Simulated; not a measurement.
# The cost of calculations on Ti36O72F

The system is a supercell of composition Ti36O72F. A run at the r²SCAN level (109 atoms, 1×1×1 k mesh) took 5.6 s, on one NVIDIA H100 GPU and 4 threads of an AMD EPYC 7R13 (Zen 3).

Cell: 109 atoms, edges of 11.396, 11.396 and 11.091 Å, angles of 110°, 110° and 90°, 11.56 Å³ per atom. Single points with forces, run with an electronic-structure code. Settings: a 1×1×1 k mesh; spin-polarised; total moment held. Hardware for each run: one NVIDIA H100 GPU and 4 threads of an AMD EPYC 7R13 (Zen 3).
- PBE (plane waves to 420 eV with PAW (an earlier set); started from an earlier run): 3.1 s; gap 1.17 eV, largest force 0.021 eV/Å, net moment 1.00 μB
- r²SCAN (plane waves to 500 eV with PAW (an earlier set)): 5.6 s; gap 1.89 eV, largest force 0.298 eV/Å, net moment 1.00 μB

No ratio is drawn from the two times, since the runs differ in settings.

Times are wall-clock times, each measured once on a shared host, where other jobs can slow it. Other jobs may have used the GPU too. The program was a development build of December 2026, and later builds may differ in speed. With spin, its times can include a search for a lower state. Gaps lie between the cell's highest filled and lowest empty level on the k mesh. Some runs may not have reached the lowest state. The results hold for the settings shown, and need not be converged.
